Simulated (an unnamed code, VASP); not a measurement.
# Cd2Sb3As: PBEsol and r²SCAN

The system is a crystal of composition Cd2Sb3As. A relaxation of cell and atoms at the r²SCAN+rVV10 level (6 atoms, 6×6×6 k mesh) needed 88 min in VASP, with 1 MPI rank on an AMD EPYC (Zen 5).

Starting cell: 6 atoms, space group R-3m, edges of 5.828 Å, angles of 64.9°, 25.84 Å³ per atom. Relaxation of cell and atoms, computed with VASP 6.6.1. Settings: plane waves to 550 eV with PAW (As, Cd, Sb); a 6×6×6 k mesh; no spin polarisation. r²SCAN+rVV10 took 88 min with 1 MPI rank on an AMD EPYC (Zen 5). Result: relaxed volume 26.32 Å³/atom, no gap.

The time of r²SCAN+rVV10 includes a first relaxation with PBE, which took 11 min.

Starting cell: 6 atoms, space group P1, edges of 5.785, 5.835 and 5.722 Å, angles of 67.3°, 65.9° and 65.8°, 25.85 Å³ per atom. Relaxation of cell and atoms, run with the unnamed code. Settings: plane waves to 420 eV with PAW; a 4×4×4 k mesh; no spin polarisation; PBEsol. Result: relaxed volume 25.00 Å³/atom, no gap.

Each step of the r²SCAN+rVV10 run was launched with `mpirun -np 1 vasp_std > vasp.out`.

Times are wall-clock times, each measured once on a host shared with other jobs, which makes it rough. The unnamed code was a development build of December 2026. The results hold for the settings shown, and need not be converged.
